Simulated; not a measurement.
# The cost of calculations on C4H6BrFSi

C4H6BrFSi (SMILES FC1C=CC(Br)[SiH2]1) has 13 atoms, and is taken here as neutral and with spin multiplicity 1. A run at the r²SCAN-D4/def2-SVP level (150 basis functions) finished in 2.7 s, on 4 threads of an Arm Neoverse V1. Every run below took under ten seconds.

Neighbour distances include: C–Br 1.99 Å, Si–C 1.92 to 1.93 Å, C–F 1.39 Å, C–C 1.32 to 1.50 Å. Single points, computed with an electronic-structure code. Each one ran with 4 threads of an Arm Neoverse V1.

| Method | Basis | Energy (hartree) | Wall time | Notes |
| --- | --- | --- | --- | --- |
| r²SCAN-D4 | def2-SVP (150 functions) | −3118.72878 | 2.7 s | no search from other starts |
| HF | STO-3G (58 functions) | −3081.41239 | 0.28 s |  |

No cost ratio is given, since the runs differ in settings.

The r²SCAN-D4/def2-SVP run was launched with `dft run input.yaml --threads 4 --pin off --max-ram 7830MiB --events-out events.jsonl --progress --plain --runs-dir runs`.

Times are wall-clock times, each measured once on a shared host, where other jobs can slow it. The program was a development build of December 2026, and later builds may differ in speed. Unless noted, its times include a search for a lower state from other starts. Results belong to these settings; their convergence is not shown here.
